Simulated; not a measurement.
# How long does CCSD(T) take for C2H3Te?

C2H3Te has 6 atoms, and is taken here with a charge of −1 and with spin multiplicity 1. A run at the CCSD(T)/def2-TZVPPD level (184 basis functions) finished in 77 s, on 2 threads of an Arm Neoverse V2. Every run below took under five minutes.

Neighbour distances: C–Te 2.57 Å, C–C 1.23 Å, Te–H 1.65 to 1.79 Å, C–H 1.07 Å. Single points, run with an electronic-structure code. Settings: def2-TZVPPD (184 functions); core potential. Hardware for each run: 2 threads of an Arm Neoverse V2.
- PBE-D4: 2.1 s; energy −345.87988 hartree
- r²SCAN-D4: 4.3 s; energy −346.04065 hartree
- B3LYP-D4: 2.8 s; energy −346.09344 hartree
- PBE0-D4: 2.8 s; energy −345.89722 hartree, HOMO–LUMO gap 4.78 eV
- ωB97M-V: 11 s; energy −345.91792 hartree
- CCSD(T) (6 frozen orbitals): 77 s; energy −345.23626 hartree, correlation energy −0.83281 hartree

At the same numerical settings on the same kind of machine, r²SCAN-D4 took about 2.1 times as long as PBE-D4, ωB97M-V about 5.2 times and CCSD(T) about 36 times.

The CCSD(T) run was launched with `dft run in.yaml --threads 2 --pin off --events-out ev --progress --plain --max-ram 4352MiB`.

Times are wall-clock times, each measured once on a shared host, where other jobs can slow it. The times of the program are those of a development build of December 2026. Unless noted, its times include a search for a lower state from other starts. Results belong to these settings; their convergence is not shown here.
